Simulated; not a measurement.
# Al3Ge6As3: results and run times by method

The system is an interface cell of composition Al3Ge6As3. A run at the HSE06 level (12 atoms, 4×3×1 k mesh) finished in 9.5 s, on one NVIDIA GB300 GPU and 8 threads of an Arm Neoverse V2. Every run below took under ten minutes.

Cell: 12 atoms, edges of 4.012, 5.674 and 12.098 Å, angles of 90°. Single point with forces, populations and analysis of states, run with an electronic-structure code. Settings: plane waves to 420 eV with PAW; a 4×3×1 k mesh; no spin polarisation. HSE06 took 9.5 s on one NVIDIA GB300 GPU and 8 threads of an Arm Neoverse V2. Result: gap 1.18 eV, largest force 0.056 eV/Å.

Another structure of this composition, at the start: 12 atoms, edges of 4.015, 4.015 and 24.082 Å, angles of 120°, 60° and 120°. Relaxation of the atoms and part of the cell, run with an electronic-structure code. Further output: populations. Settings: plane waves to 500 eV with PAW; a 9×9×2 k mesh; no spin polarisation. r²SCAN took 6.5 min on 2 threads of an AMD EPYC 7R32 (Zen 2). Result: gap 0.37 eV.

The r²SCAN run was launched with `dft run input.yaml --threads 2 --pin off --max-ram 5120MiB --backend cpu --events-out ev --progress --plain --runs-dir out`.

Times are wall-clock times, each measured once on a host shared with other jobs, which makes it rough. Other jobs may have used the GPU too. The program was a development build of December 2026, and later builds may differ in speed. Gaps lie between the cell's highest filled and lowest empty level on the k mesh. The results hold for the settings shown, and need not be converged.
